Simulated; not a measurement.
# CCl2F3Si: results and run times by method

CCl2F3Si (SMILES F[Si](F)(F)[C+](Cl)Cl) has 7 atoms, and is taken here with a charge of +1 and with spin multiplicity 1. A run at the CCSD(T)/def2-SVP level (110 basis functions) took 21 s, on 2 threads of an Intel Xeon Platinum 8259CL (Cascade Lake).

Neighbour distances: C–Cl 1.64 Å, Si–F 1.57 to 1.58 Å, Si–C 1.95 Å. Single points, run with an electronic-structure code. Each one ran with 2 threads of an Intel Xeon Platinum 8259CL (Cascade Lake).

| Method | Basis | Energy (hartree) | Correlation energy (hartree) | HOMO–LUMO gap (eV) | Wall time | Notes |
| --- | --- | --- | --- | --- | --- | --- |
| PBE0 | def2-SVPD (167 functions) | −1545.98512 | – | 5.25 | 11 s | also forces |
| MP2 | def2-TZVPP (250 functions) | −1545.53910 | −1.36934 | – | 13 s | 19 frozen orbitals |
| CCSD(T) | def2-SVP (110 functions) | −1544.37907 | −1.09259 | – | 21 s | 19 frozen orbitals |

No ratio to PBE0/def2-SVPD is drawn for MP2/def2-TZVPP or CCSD(T)/def2-SVP, since the runs differ in settings.

Another geometry was used too. Neighbour distances: C–Cl 1.64 Å, Si–F 1.56 Å, Si–C 1.97 Å. Single point, computed with an electronic-structure code. Settings: def2-SVP (110 functions); no search from other starts. r²SCAN-D4 took 2.1 s on 2 threads of an Intel Xeon Platinum 8259CL (Cascade Lake). Result: energy −1546.47779 hartree, HOMO–LUMO gap 3.33 eV.

The CCSD(T)/def2-SVP run was launched with `dft run input.yaml --threads 2 --pin off --max-ram 4350MiB --events-out events.jsonl --progress --plain --runs-dir runs`.

Times are wall-clock times, each measured once on a host shared with other jobs, which makes it rough. The program was a development build of December 2026, and later builds may differ in speed. Unless noted, its times include a search for a lower state from other starts. The results hold for the settings shown, and need not be converged.
